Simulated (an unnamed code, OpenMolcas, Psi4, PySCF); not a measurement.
# AlH2ClF at 18 levels of theory: results, times and hardware

AlH2ClF (SMILES [F][AlH2-][Cl]) has 5 atoms, and is taken here with a charge of −1 and with spin multiplicity 1.

Neighbour distances: Al–Cl 2.11 Å, Al–F 1.69 Å, Al–H 1.58 Å. Single points, computed with the unnamed code. Settings: STO-3G (25 functions). Each run used 1 thread of an Arm Neoverse V1.

| Method | Energy (hartree) | Correlation energy (hartree) | Wall time | Notes |
| --- | --- | --- | --- | --- |
| BLYP | −794.20034 | – | 1.4 s |  |
| PBE | −793.86291 | – | 1.4 s |  |
| r²SCAN | −794.27118 | – | 3.6 s |  |
| HF | −792.82823 | – | 0.16 s |  |
| B3LYP | −794.32516 | – | 1.5 s |  |
| PBE0 | −794.00064 | – | 1.4 s |  |
| ωB97M-V | −794.39678 | – | 25 s |  |
| B2PLYP | −793.91137 | – | 2.1 s | 11 frozen orbitals |
| MP2 | −792.87075 | −0.04251 | 0.18 s | 11 frozen orbitals |
| RPA@PBE | −792.91881 | −0.11557 | 2.1 s | 11 frozen orbitals |
| CCSD(T) | −792.88609 | −0.05786 | 0.24 s | 11 frozen orbitals |
| CCSDT | −792.88631 | −0.05807 | 0.40 s | 11 frozen orbitals |
| CCSDT(Q) | −792.88632 | −0.05809 | 0.44 s | 11 frozen orbitals |
| CCSDTQ | −792.88630 | −0.05807 | 9.0 s | 11 frozen orbitals |
| full CI | −792.88630 | – | 3.3 s | 11 frozen orbitals |

With matching settings and hardware, B2PLYP took about 1.4 times as long as PBE, RPA@PBE about 1.5 times and full CI about 2.3 times. No ratio to PBE is drawn for some of the others, because of different settings or a very short run. CCSDTQ lies 0.21 millihartree below CCSD(T).

The geometry is the same as above. Single points, run with PySCF 2.14.0. Settings: STO-6G (25 functions). Each run used 1 thread of an Arm Neoverse V2.

| Method | Energy (hartree) | Correlation energy (hartree) | HOMO–LUMO gap (eV) | Notes |
| --- | --- | --- | --- | --- |
| PBE | −800.21610 | – | 8.89 |  |
| r²SCAN | −800.63266 | – | 9.92 |  |
| PBE0 | −800.34080 | – | 12.27 |  |
| B2PLYP | −800.24960 | – | – | 11 frozen orbitals |
| MP2 | −799.18018 | −0.04174 | – | 11 frozen orbitals |
| CISD | −799.19284 | −0.05440 | – | 11 frozen orbitals |
| CCSD(T) | −799.19518 | −0.05673 | – | 11 frozen orbitals |
| CCSDT(Q) | −799.19539 | −0.05695 | – | 11 frozen orbitals |

The highest filled level lies above zero in at least one run, where the extra charge is then held only by the finite basis. CCSDT(Q) lies 0.21 millihartree below CCSD(T).

The geometry is the same as above. Single points, run with Psi4 1.11.

| Method | Basis | Energy (hartree) | Correlation energy (hartree) | HOMO–LUMO gap (eV) | Hardware | Notes |
| --- | --- | --- | --- | --- | --- | --- |
| PBE | pcseg-2 (126 functions) | −803.53335 | – | 5.75 | 1 thread, Intel Xeon 6975P-C (Granite Rapids) | also forces |
| TPSS | def2-TZVPP (143 functions) | −803.99542 | – | 6.62 | 1 thread, Intel Xeon 6975P-C (Granite Rapids) |  |
| HF | def2-SVP (60 functions) | −801.90384 | – | 14.97 | 1 thread, Intel Xeon 6975P-C (Granite Rapids) |  |
| B97-1 | heavy-aug-cc-pVTZ (174 functions) | −803.85374 | – | 5.59 | 1 thread, Intel Xeon 6975P-C (Granite Rapids) | density fitting; also forces |
| MP2 | def2-SVP (60 functions) | −802.30285 | −0.39901 | – | 1 thread, Intel Xeon 6975P-C (Granite Rapids) | 11 frozen orbitals |
| CCSD(T) | cc-pVDZ (60 functions) | −802.64724 | −0.43811 | – | 1 thread, AMD EPYC 7R43 (Zen 3) | 11 frozen orbitals |

No ratio to PBE/pcseg-2 is drawn for the higher levels, since the runs differ in hardware or settings.

The geometry is the same as above. Single points, computed with OpenMolcas 26.06. Each run used 1 thread of an Arm Neoverse V2.

| Method | Basis | Energy (hartree) | Correlation energy (hartree) | HOMO–LUMO gap (eV) | Notes |
| --- | --- | --- | --- | --- | --- |
| PBE | pcseg-2 (126 functions) | −803.53335 | – | 5.75 | also forces |
| HF | def2-SVP (60 functions) | −801.90384 | – | 14.97 | also forces |
| PBE0 | def2-SVP (60 functions) | −803.20192 | – | 8.80 | also forces |
| MP2 | def2-SVP (60 functions) | −802.30285 | −0.39901 | – | 11 frozen orbitals |
| CCSD(T) | cc-pVDZ (60 functions) | −802.64724 | −0.43811 | – | 11 frozen orbitals |

The B97-1/heavy-aug-cc-pVTZ run was launched with `psi4 --qcschema alclfh2.json -n 1 --memory 1600MB`.

Each time is the wall time of a single run on a shared host, where other jobs can slow it. The unnamed code was a development build of December 2026, and later builds may differ in speed. Unless noted, its times include a search for a lower state from other starts. The results hold for the settings shown, and need not be converged.
